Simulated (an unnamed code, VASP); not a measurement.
# The cost of calculations on LaCO

The system is a crystal of composition LaCO. A relaxation of cell and atoms at the r²SCAN+rVV10 level (6 atoms, 8×8×4 k mesh) needed 96 min in VASP, with 1 MPI rank on an Intel Xeon.

Starting cell: 6 atoms, space group P4/nmm, edges of 3.284, 3.284 and 7.816 Å, angles of 90°, 14.05 Å³ per atom. Relaxation of cell and atoms, run with VASP 6.6.1. Settings: plane waves to 660 eV with PAW (C, La, O); an 8×8×4 k mesh; no spin polarisation. r²SCAN+rVV10 took 96 min with 1 MPI rank on an Intel Xeon. Result: relaxed volume 14.49 Å³/atom, no gap.

The time of r²SCAN+rVV10 includes a first relaxation with PBE, which took 20 min.

Starting cell: 6 atoms, space group Pmmn, edges of 3.299, 3.800 and 8.323 Å, angles of 90°, 17.39 Å³ per atom. Relaxation of cell and atoms, computed with the unnamed code. Settings: plane waves to 420 eV with PAW; a 6×6×4 k mesh; no spin polarisation; PBEsol. Result: relaxed volume 16.73 Å³/atom, no gap.

Each step of the r²SCAN+rVV10 run was launched with `mpirun -np 1 vasp_std > vasp.out`.

Times are wall-clock times, each measured once on a shared host, where other jobs can slow it. Results belong to these settings; their convergence is not shown here.
